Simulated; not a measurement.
# C2H8FInN2Si at 8 levels of theory: results, times and hardware

C2H8FInN2Si has 15 atoms, and is taken here with a charge of +1 and with spin multiplicity 2. A run at the CCSD(T)/def2-TZVPP level (359 basis functions) took 2.7 min, on one NVIDIA H100 GPU and 2 threads of an AMD EPYC 7R13 (Zen 3). Every run below took under five minutes.

Neighbour distances include: In–Si 2.56 Å, In–N 2.00 to 2.09 Å, Si–C 1.91 Å, C–F 1.39 Å. Single points, run with an electronic-structure code. Settings: unrestricted; core potential. Hardware for each run: one NVIDIA H100 GPU and 2 threads of an AMD EPYC 7R13 (Zen 3).

| Method | Basis | Energy (hartree) | Correlation energy (hartree) | Wall time | Notes |
| --- | --- | --- | --- | --- | --- |
| PBE-D4 | def2-TZVPP (359 functions) | −769.35472 | – | 6.5 s |  |
| r²SCAN-D4 | def2-TZVPP (359 functions) | −769.71892 | – | 11 s |  |
| B3LYP-D4 | def2-TZVPP (359 functions) | −769.93113 | – | 5.5 s |  |
| PBE0-D4 | def2-TZVPP (359 functions) | −769.38356 | – | 4.8 s |  |
| ωB97M-V | def2-TZVPP (359 functions) | −769.63090 | – | 6.0 s |  |
| B2PLYP | def2-TZVPP (359 functions) | −769.26886 | – | 8.0 s | 14 frozen orbitals |
| MP2 | def2-QZVPP (677 functions) | −768.36644 | −1.61332 | 11 s | 14 frozen orbitals |
| CCSD(T) | def2-TZVPP (359 functions) | −768.18517 | −1.45543 | 2.7 min | 14 frozen orbitals |

No ratio to PBE-D4/def2-TZVPP is drawn for the higher levels, because of different settings or searches for a lower state.

The CCSD(T)/def2-TZVPP run was launched with `dft run in.yaml --threads 2 --pin off --events-out ev --progress --plain --max-ram 31744MiB --backend cuda --devices 0, --max-vram 18GiB`.

Times are wall-clock times, each measured once on a shared host, where other jobs can slow it. Other jobs may have used the GPU too. The times of the program are those of a development build of December 2026. Unless noted, its times include a search for a lower state from other starts. Results belong to these settings; their convergence is not shown here.
